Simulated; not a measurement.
# What r²SCAN and CCSD(T) cost for Ge2NH

Ge2NH (SMILES [NH]1[Ge]#[Ge]1) has 4 atoms, and is taken here as neutral and with spin multiplicity 1. A run at the CCSD(T)/def2-TZVPP level (141 basis functions) took 51 s, on 2 threads of an Arm Neoverse N1.

Neighbour distances: Ge–Ge 2.52 Å, Ge–N 1.84 Å, N–H 1.01 Å. Single points, computed with an electronic-structure code. Each run used 2 threads of an Arm Neoverse N1.
- PBE0 (def2-TZVPD, 154 functions; also forces): 6.9 s; energy −4208.79061 hartree, HOMO–LUMO gap 3.12 eV, dipole 0.80 D
- CCSD(T) (def2-TZVPP, 141 functions; 19 frozen orbitals): 51 s; energy −4206.47160 hartree, correlation energy −0.69830 hartree

No ratio is drawn from the two times, since the runs differ in settings.

Another geometry was used too. Neighbour distances: Ge–Ge 2.44 Å, Ge–N 1.82 Å, N–H 1.01 Å. Single point, run with an electronic-structure code. Settings: def2-SVP (83 functions); no search from other starts. r²SCAN-D4 took 2.4 s on 2 threads of an Arm Neoverse N1. Result: energy −4208.74513 hartree.

The CCSD(T)/def2-TZVPP run was launched with `dft run input.yaml --threads 2 --pin off --max-ram 4350MiB --events-out events.jsonl --progress --plain --runs-dir runs`.

Times are wall-clock times, each measured once on a host shared with other jobs, which makes it rough. The times of the program are those of a development build of December 2026. Unless noted, its times include a search for a lower state from other starts. Results belong to these settings; their convergence is not shown here.
